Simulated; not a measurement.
# How long does PBE0 take for C12H10I2?

C12H10I2 has 24 atoms, and is taken here with a charge of −1 and with spin multiplicity 2. A run at the PBE0-D4/def2-SVP level (270 basis functions) finished in 30 s, on 4 threads of an Arm Neoverse V1.

Neighbour distances: I–I 3.31 Å, C–I 2.24 to 2.25 Å, C–C 1.39 to 1.41 Å, C–H 1.10 Å. Single points, run with an electronic-structure code. Settings: def2-SVP (270 functions); unrestricted; no search from other starts; core potential. Each one ran with 4 threads of an Arm Neoverse V1.

| Method | Energy (hartree) | Wall time | Notes |
| --- | --- | --- | --- |
| PBE-D4 | −1057.76691 | 13 s | started from an earlier run |
| PBE0-D4 | −1057.85390 | 30 s |  |

No cost ratio is given, since the runs differ in settings. The highest filled level lies above zero in at least one run, where the extra charge is then held only by the finite basis.

The PBE0-D4 run was launched with `dft run in.yaml --threads 4 --pin off --events-out ev --progress --plain --max-ram 6963MiB`.

Times are wall-clock times, each measured once on a shared host, where other jobs can slow it. The times of the program are those of a development build of December 2026. Results belong to these settings; their convergence is not shown here.
